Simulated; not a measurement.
# The cost of calculations on CH3ISi

CH3ISi has 6 atoms, and is taken here as neutral and with spin multiplicity 1. A run at the CCSD(T)/def2-TZVPP level (165 basis functions) needed 27 s, on 2 threads of an Intel Xeon Platinum 8223CL.

Neighbour distances: C–I 2.07 Å, Si–C 1.70 Å, Si–H 1.47 to 1.48 Å, C–H 1.08 Å. Single points, computed with an electronic-structure code. Settings: def2-TZVPP (165 functions); core potential. Each run used 2 threads of an Intel Xeon Platinum 8223CL.

| Method | Energy (hartree) | Correlation energy (hartree) | HOMO–LUMO gap (eV) | Wall time | Notes |
| --- | --- | --- | --- | --- | --- |
| PBE-D4 | −626.85944 | – | – | 1.4 s |  |
| r²SCAN-D4 | −627.13422 | – | – | 2.3 s |  |
| B3LYP-D4 | −627.19822 | – | – | 2.1 s |  |
| PBE0-D4 | −626.91332 | – | 4.59 | 1.9 s |  |
| ωB97M-V | −627.00594 | – | – | 6.0 s |  |
| CCSD(T) | −625.96555 | −0.80584 | – | 27 s | 10 frozen orbitals |

At the same numerical settings on the same kind of machine, r²SCAN-D4 took about 1.6 times as long as PBE-D4, ωB97M-V about 4.1 times and CCSD(T) about 18 times.

The CCSD(T) run was launched with `dft run in.yaml --threads 2 --pin off --events-out ev --progress --plain --max-ram 4352MiB`.

Times are wall-clock times, each measured once on a shared host, where other jobs can slow it. The program was a development build of December 2026, and later builds may differ in speed. Unless noted, its times include a search for a lower state from other starts. Results belong to these settings; their convergence is not shown here.
